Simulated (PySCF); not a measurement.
# C7H11O2: results and run times by method

C7H11O2 (SMILES CC1CCC(C)([O-])C1=O) has 20 atoms, and is taken here with a charge of −1 and with spin multiplicity 1. A run at the B3LYP/cc-pVDZ level (181 basis functions) needed 15 s in PySCF, on 1 thread of an Arm Neoverse V1. Every run below took under a minute.

Neighbour distances: C–O 1.22 to 1.36 Å, C–C 1.52 to 1.55 Å, C–H 1.10 to 1.11 Å. Single points, run with PySCF 2.14.0 (with in-house routines). Settings: density fitting. Hardware for each run: 1 thread of an Arm Neoverse V1.
- BLYP-D3(BJ) (cc-pVDZ, 181 functions): 24 s; energy −423.68929 hartree, HOMO–LUMO gap 2.84 eV
- B3LYP (cc-pVDZ, 181 functions): 15 s; energy −423.83722 hartree, HOMO–LUMO gap 4.63 eV
- ωB97X-D3(BJ) (ma-def2-SVP, 217 functions): 20 s; energy −423.72345 hartree, HOMO–LUMO gap 7.62 eV

No ratio to BLYP-D3(BJ)/cc-pVDZ is drawn for B3LYP/cc-pVDZ or ωB97X-D3(BJ)/ma-def2-SVP, since the runs differ in settings. The highest filled level lies above zero in at least one run, where the extra charge is then held only by the finite basis.

Times are wall-clock times, each measured once on a shared host, where other jobs can slow it. Results belong to these settings; their convergence is not shown here.
